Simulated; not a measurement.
# What r²SCAN and PBE0 cost for C3H7F3GaN

C3H7F3GaN (SMILES [CH3][Ga]([NH2])[CH2]C(F)(F)F) has 15 atoms, and is taken here as neutral and with spin multiplicity 3, which need not be its ground state. A run at the PBE0/def2-SVPD level (243 basis functions) took 75 s, on 2 threads of an Arm Neoverse V1. Every run below took under five minutes.

Neighbour distances include: Ga–N 1.82 Å, Ga–C 1.97 to 2.00 Å, C–F 1.35 to 1.36 Å, C–C 1.50 Å. Single point, run with an electronic-structure code. Settings: def2-SVPD (243 functions); unrestricted. PBE0 took 75 s on 2 threads of an Arm Neoverse V1. Result: energy −2396.21919 hartree.

Another geometry was used too. Neighbour distances include: Ga–N 1.81 Å, Ga–C 2.02 to 2.07 Å, C–F 1.34 to 1.38 Å, C–C 1.48 Å. Single point, run with an electronic-structure code. Settings: def2-SVP (165 functions); unrestricted; no search from other starts. r²SCAN-D4 took 13 s on 2 threads of an Arm Neoverse V1. Result: energy −2396.67272 hartree.

The PBE0/def2-SVPD run was launched with `dft run input.yaml --threads 2 --pin off --max-ram 5220MiB --events-out events.jsonl --progress --plain --runs-dir runs`.

Times are wall-clock times, each measured once on a shared host, where other jobs can slow it. The times of the program are those of a development build of December 2026. Unless noted, its times include a search for a lower state from other starts. Results belong to these settings; their convergence is not shown here.
